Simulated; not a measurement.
# C3HF3N2S: results and run times by method

C3HF3N2S (SMILES FC(F)(F)c1cnsn1) has 10 atoms, and is taken here as neutral and with spin multiplicity 1. A run at the CCSD(T)/def2-SVP level (135 basis functions) took 9.9 s, on 4 threads of an Intel Xeon 6975P-C (Granite Rapids).

Neighbour distances include: N–S 1.66 to 1.67 Å, C–F 1.35 to 1.36 Å, C–N 1.33 Å, C–C 1.44 to 1.51 Å. Single points, computed with an electronic-structure code. Hardware for each run: 4 threads of an Intel Xeon 6975P-C (Granite Rapids).

| Method | Basis | Energy (hartree) | Correlation energy (hartree) | Wall time | Notes |
| --- | --- | --- | --- | --- | --- |
| MP2 | def2-TZVPP (304 functions) | −920.91404 | −1.78338 | 5.4 s | 13 frozen orbitals |
| CCSD(T) | def2-SVP (135 functions) | −919.81332 | −1.46555 | 9.9 s | 13 frozen orbitals |

No cost ratio is given, since the runs differ in settings.

Another geometry was used too. Neighbour distances include: N–S 1.61 to 1.62 Å, C–F 1.34 Å, C–N 1.31 to 1.32 Å, C–C 1.41 to 1.50 Å. Single point, computed with an electronic-structure code. Settings: def2-SVP (135 functions); no search from other starts. r²SCAN-D4 took 0.82 s on 4 threads of an Intel Xeon 6975P-C (Granite Rapids). Result: energy −921.33834 hartree.

The CCSD(T)/def2-SVP run was launched with `dft run input.yaml --threads 4 --pin off --max-ram 7830MiB --events-out events.jsonl --progress --plain --runs-dir runs`.

Each time is the wall time of a single run on a host shared with other jobs, which makes it rough. The program was a development build of December 2026, and later builds may differ in speed. Unless noted, its times include a search for a lower state from other starts. Results belong to these settings; their convergence is not shown here.
